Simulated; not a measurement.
# GeNH2 at 13 levels of theory: results, times and hardware

GeNH2 has 4 atoms, and is taken here with a charge of +1 and with spin multiplicity 1. A run at the CCSDT(Q)/cc-pVTZ level (101 basis functions) took 3.7 s, on one NVIDIA H100 GPU and 2 threads of an AMD EPYC 7R13 (Zen 3). Every run below took under a minute.

Neighbour distances: Ge–N 1.82 Å, N–H 1.01 Å. Single points, computed with an electronic-structure code.

| Method | Basis | Energy (hartree) | Correlation energy (hartree) | HOMO–LUMO gap (eV) | Wall time | Hardware | Notes |
| --- | --- | --- | --- | --- | --- | --- | --- |
| PBE | cc-pVDZ (51 functions) | −2132.27170 | – | 3.15 | 0.78 s | 1 thread, Arm Neoverse V2 |  |
| r²SCAN | cc-pVDZ (51 functions) | −2132.60173 | – | – | 1.6 s | 1 thread, Arm Neoverse V2 |  |
| HF | STO-3G (25 functions) | −2106.46164 | – | 12.49 | 0.24 s | 1 thread, Arm Neoverse V2 | no search from other starts; also forces |
| HSE06 | cc-pVDZ (51 functions) | −2132.32058 | – | – | 1.1 s | 1 thread, Arm Neoverse V2 |  |
| PBE0 | cc-pVDZ (51 functions) | −2132.32249 | – | 5.29 | 0.93 s | 1 thread, Arm Neoverse V2 |  |
| ωB97M-V | cc-pVDZ (51 functions) | −2132.51744 | – | 9.64 | 3.5 s | 1 thread, Arm Neoverse V2 |  |
| B2PLYP | cc-pVDZ (51 functions) | −2132.18481 | – | – | 1.5 s | 1 thread, Arm Neoverse V2 | 15 frozen orbitals |
| MP2 | cc-pVDZ (51 functions) | −2130.93348 | −0.23371 | – | 0.45 s | 1 thread, Arm Neoverse V2 | 15 frozen orbitals |
| RPA@PBE | cc-pVDZ (51 functions) | −2131.06428 | −0.39146 | – | 1.5 s | 1 thread, Arm Neoverse V2 | 15 frozen orbitals |
| BCCD | cc-pVDZ (51 functions) | −2130.98071 | −0.28094 | – | 1.2 s | 1 thread, Arm Neoverse V2 | no frozen orbitals |
| CCSD(T) | cc-pVDZ (51 functions) | −2130.96332 | −0.26354 | – | 0.63 s | 1 thread, Arm Neoverse V2 | 15 frozen orbitals |
| CCSD(T) | def2-QZVPP (206 functions) | −2131.13127 | −0.33116 | – | 16 s | 1 thread, Arm Neoverse V2 | 15 frozen orbitals |
| CCSDT | cc-pVDZ (51 functions) | −2130.96400 | −0.26422 | – | 57 s | 1 thread, Arm Neoverse V2 | 15 frozen orbitals; unrestricted; also forces |
| CCSDT(Q) | cc-pVDZ (51 functions) | −2130.96491 | −0.26513 | – | 3.3 s | 1 thread, Arm Neoverse V2 | 15 frozen orbitals |
| CCSDT(Q) | cc-pVTZ (101 functions) | −2131.10920 | −0.31655 | – | 3.7 s | 1 × NVIDIA H100 + 2 threads, AMD EPYC 7R13 (Zen 3) | 15 frozen orbitals |

On like hardware and at like settings, RPA@PBE/cc-pVDZ took about as long as r²SCAN/cc-pVDZ, BCCD/cc-pVDZ about 0.72 times as long and CCSDT(Q)/cc-pVDZ about 2.0 times as long. A ratio under one can come from fewer iterations or a quieter host. No ratio to r²SCAN/cc-pVDZ is drawn for some of the others, because of different hardware or settings or a very short run. CCSDT(Q)/cc-pVDZ lies 1.59 millihartree below CCSD(T)/cc-pVDZ.

The CCSDT(Q)/cc-pVTZ run was launched with `dft run in.yaml --threads 2 --pin off --events-out ev --progress --plain --max-ram 16896MiB --backend cuda --devices 0, --max-vram 18GiB`.

Times are wall-clock times, each measured once on a shared host, where other jobs can slow it. Other jobs may have used the GPU too. The times of the program are those of a development build of December 2026. Unless noted, its times include a search for a lower state from other starts. Results belong to these settings; their convergence is not shown here.
